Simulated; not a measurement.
AgHO at 6 levels of theory: results, times and hardware

AgHO (SMILES [Ag+].[OH-]) has 3 atoms, and is taken here as neutral and with spin multiplicity 1. A run at the CCSD(T)/def2-TZVPPD level (113 basis functions) took 6.5 s, on 2 threads of an Arm Neoverse V1. Every run below took under ten seconds.

Neighbour distances: O–H 0.96 Å. No bond of normal length joins Ag and HO, which come within 3.00 Å. Single points, run with an electronic-structure code. Settings: def2-TZVPPD (113 functions); core potential. Hardware for each run: 2 threads of an Arm Neoverse V1.

Method     Energy (hartree)  Correlation energy (hartree)  HOMO–LUMO gap (eV)  Wall time  Notes
PBE-D4     −222.70567        –                             –                   3.3 s
r²SCAN-D4  −222.77000        –                             –                   6.0 s
B3LYP-D4   −222.82185        –                             –                   1.1 s
PBE0-D4    −222.67077        –                             2.26                0.95 s
ωB97M-V    −222.66281        –                             –                   3.4 s
CCSD(T)    −222.42861        −0.92769                      –                   6.5 s      1 frozen orbital

With matching settings and hardware, r²SCAN-D4 took about 1.8 times as long as PBE-D4, ωB97M-V about as long and CCSD(T) about 2.0 times. No ratio to PBE-D4 is drawn for PBE0-D4, because of a very short run. The T1 diagnostic reaches 0.056, so coupled cluster is less dependable here than usual.

The CCSD(T) run was launched with:
    dft run in.yaml --threads 2 --pin off --events-out ev --progress --plain --max-ram 5222MiB

Times are wall-clock times, each measured once on a host shared with other jobs, which makes it rough. The times of the program are those of a development build of December 2026. Unless noted, its times include a search for a lower state from other starts. The results hold for the settings shown, and need not be converged.
